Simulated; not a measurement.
CH7GaSi: results and run times by method

CH7GaSi has 10 atoms, and is taken here with a charge of −1 and with spin multiplicity 2. A run at the r²SCAN/pcseg-2 level (205 basis functions) finished in 21 s, on 2 threads of an Arm Neoverse V1. Every run below took under a minute.

Neighbour distances include: Ga–Si 2.41 Å, Si–C 1.88 Å, Ga–H 1.58 Å, Si–H 1.49 Å. Single point with forces, computed with an electronic-structure code. Settings: pcseg-2 (205 functions); unrestricted. r²SCAN took 21 s on 2 threads of an Arm Neoverse V1. Result: energy −2256.66759 hartree.

Another geometry was used too. Neighbour distances include: Ga–Si 2.42 Å, Si–C 1.92 Å, Ga–H 1.56 to 1.62 Å, Si–H 1.46 Å. The geometry need not be a minimum. Single point with forces, computed with an electronic-structure code. Settings: 6-31G (63 functions); unrestricted. LC-ωPBE took 9.0 s on 2 threads of an Arm Neoverse V1. Result: energy −2255.87477 hartree.

The r²SCAN/pcseg-2 run was launched with:
    dft run in.yaml --threads 2 --pin off --events-out ev --progress --plain --max-ram 4352MiB

Each time is the wall time of a single run on a shared host, where other jobs can slow it. The times of the program are those of a development build of December 2026. Unless noted, its times include a search for a lower state from other starts. The results hold for the settings shown, and need not be converged.
